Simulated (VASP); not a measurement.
# The cost of calculations on Cs2LiSbF6

The system is a periodic cell of composition Cs2LiSbF6. A run at the r²SCAN level (10 atoms, 4×4×4 shifted k mesh) took 11 min in VASP, with 1 MPI rank on an Intel Xeon 6975P-C (Granite Rapids).

Cell: 10 atoms, space group P1, edges of 6.253, 6.245 and 5.194 Å, angles of 89.8°, 89.1° and 59.7°, 17.51 Å³ per atom. Single points with forces and stress, computed with VASP 6.6.1. Settings: plane waves to 520 eV with PAW (Cs_sv, F, Li_sv, Sb); a 4×4×4 shifted k mesh; no spin polarisation.

| Method | Gap (eV) | Largest force (eV/Å) | Wall time | Hardware | Notes |
| --- | --- | --- | --- | --- | --- |
| PBE | 2.04 | 24.224 | 10 min | 1 MPI rank, Intel Xeon Platinum 8559C (Emerald Rapids) |  |
| r²SCAN | 2.24 | 23.769 | 11 min | 1 MPI rank, Intel Xeon 6975P-C (Granite Rapids) | symmetry off |

No ratio is drawn from the two times, since the runs differ in hardware and settings. From PBE to r²SCAN the gap goes from 2.04 to 2.24 eV. The forces show that the atoms are well away from equilibrium. The time of r²SCAN includes a first step with PBE, which took 1.8 min. A busy host probably lengthened the run of r²SCAN.

Each step of the r²SCAN run was launched with `mpirun -np 1 vasp_std > vasp.out`.

Each time is the wall time of a single run on a shared host, where other jobs can slow it. Gaps are read on the k mesh, which can miss the band edges. The results hold for the settings shown, and need not be converged.
